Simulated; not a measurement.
# What HF and r²SCAN cost for CH3AlOTe

CH3AlOTe (SMILES C[O][Al+][Te-]) has 7 atoms, and is taken here as neutral and with spin multiplicity 3, which need not be its ground state. A run at the r²SCAN-D4/def2-SVP level (87 basis functions) needed 9.6 s, on 1 thread of an Arm Neoverse V1. Every run below took under ten seconds.

Neighbour distances: Al–Te 2.57 Å, Al–O 1.66 Å, C–O 1.40 Å, C–H 1.09 Å. Single points, computed with an electronic-structure code. Settings: unrestricted. Each one ran with 1 thread of an Arm Neoverse V1.
- r²SCAN-D4 (def2-SVP, 87 functions; no search from other starts; core potential): 9.6 s; energy −625.45574 hartree
- HF (STO-3G, 49 functions): 2.9 s; energy −6899.16142 hartree

No ratio is drawn from the two times, since the runs differ in settings.

The r²SCAN-D4/def2-SVP run was launched with `dft run input.yaml --threads 1 --pin off --max-ram 2610MiB --events-out events.jsonl --progress --plain --runs-dir runs`.

Each time is the wall time of a single run on a shared host, where other jobs can slow it. The times of the program are those of a development build of December 2026. Unless noted, its times include a search for a lower state from other starts. Results belong to these settings; their convergence is not shown here.
